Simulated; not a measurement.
# C2H7B3FN3: results and run times by method

C2H7B3FN3 (SMILES C=CB1NBNB(F)N1) has 16 atoms, and is taken here as neutral and with spin multiplicity 3, which need not be its ground state. A run at the PBE0/def2-SVPD level (239 basis functions) needed 20 s, on 2 threads of an Arm Neoverse V1.

Neighbour distances include: B–F 1.35 Å, C–C 1.34 Å, B–N 1.42 to 1.44 Å, B–C 1.57 Å. Single point, computed with an electronic-structure code. Settings: def2-SVPD (239 functions); unrestricted. PBE0 took 20 s on 2 threads of an Arm Neoverse V1. Result: energy −418.48504 hartree.

Another geometry was used too. Neighbour distances include: B–F 1.35 Å, C–C 1.33 Å, B–N 1.41 to 1.42 Å, B–C 1.57 Å. Single point, run with an electronic-structure code. Settings: def2-SVP (161 functions); unrestricted; no search from other starts. r²SCAN-D4 took 8.7 s on 2 threads of an Arm Neoverse V1. Result: energy −418.70750 hartree.

The PBE0/def2-SVPD run was launched with `dft run input.yaml --threads 2 --pin off --max-ram 5220MiB --events-out events.jsonl --progress --plain --runs-dir runs`.

Times are wall-clock times, each measured once on a host shared with other jobs, which makes it rough. The program was a development build of December 2026, and later builds may differ in speed. Unless noted, its times include a search for a lower state from other starts. The results hold for the settings shown, and need not be converged.
